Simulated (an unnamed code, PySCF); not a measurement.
C5H4FN3 at 3 levels of theory: results, times and hardware

C5H4FN3 (SMILES C=Cc1ncnnc1F) has 13 atoms, and is taken here as neutral and with spin multiplicity 1.

Neighbour distances include: C–F 1.33 Å, N–N 1.31 Å, C–N 1.31 to 1.33 Å, C–C 1.33 to 1.45 Å. Single points, computed with the unnamed code. Each one ran with 4 threads of an Arm Neoverse V1.

Method     Basis                     Energy (hartree)  Wall time  Notes
r²SCAN-D4  def2-SVP (146 functions)  −456.38469        2.3 s      no search from other starts
HF         STO-3G (49 functions)     −448.50406        0.22 s

No ratio is drawn from the two times, since the runs differ in settings.

Neighbour distances include: C–F 1.33 Å, N–N 1.31 Å, C–N 1.31 to 1.33 Å, C–C 1.33 to 1.45 Å. NMR calculation with field gradients, a triplet excitation and fields on a grid, run with PySCF 2.14.0 (with in-house routines). Settings: pcSseg-1 (173 functions); density fitting; PBE0. Result: mean C shielding 35.8 ppm, mean H shielding 23.81 ppm, HOMO–LUMO gap 4.51 eV.

The r²SCAN-D4/def2-SVP run was launched with:
    dft run input.yaml --threads 4 --pin off --max-ram 7830MiB --events-out events.jsonl --progress --plain --runs-dir runs

Each time is the wall time of a single run on a shared host, where other jobs can slow it. The times of the unnamed code are those of a development build of December 2026. Unless noted, its times include a search for a lower state from other starts. Results belong to these settings; their convergence is not shown here.
